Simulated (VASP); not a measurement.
# Ru9: results and run times by method

The system is a slab of composition Ru9. A run at the r²SCAN level (9 atoms, 15×15×1 k mesh) took 91 min in VASP, with 1 MPI rank on a virtual AMD Turin.

Starting cell: 9 atoms, edges of 2.706, 2.706 and 34.528 Å, angles of 90°, 90° and 60°. Relaxations of the atoms, computed with VASP 6.6.1. Settings: plane waves to 400 eV with PAW (Ru_pv); a 16×16×1 k mesh; no spin polarisation. Each run used 1 MPI rank on an Intel Xeon 6975P-C (Granite Rapids).

| Method | Gap (eV) | Wall time |
| --- | --- | --- |
| LDA | none | 43 min |
| PBE | none | 25 min |

No ratio is drawn from the two times, since the runs differ in settings.

Another structure of this composition: 9 atoms, edges of 2.702, 2.702 and 32.064 Å, angles of 90°, 90° and 120°. Single point with forces, stress and fields on a grid, computed with VASP 6.6.1. Settings: plane waves to 520 eV with PAW (Ru_pv); a 15×15×1 k mesh; no spin polarisation. r²SCAN took 91 min with 1 MPI rank on a virtual AMD Turin. Result: no gap, largest force 0.759 eV/Å.

The forces show that the atoms are well away from equilibrium. The time of r²SCAN includes a first step with PBE, which took 18 min. A busy host probably lengthened the run of r²SCAN.

Each step of the r²SCAN run was launched with `mpirun -np 1 vasp_std > vasp.out`.

Times are wall-clock times, each measured once on a host shared with other jobs, which makes it rough. Results belong to these settings; their convergence is not shown here.
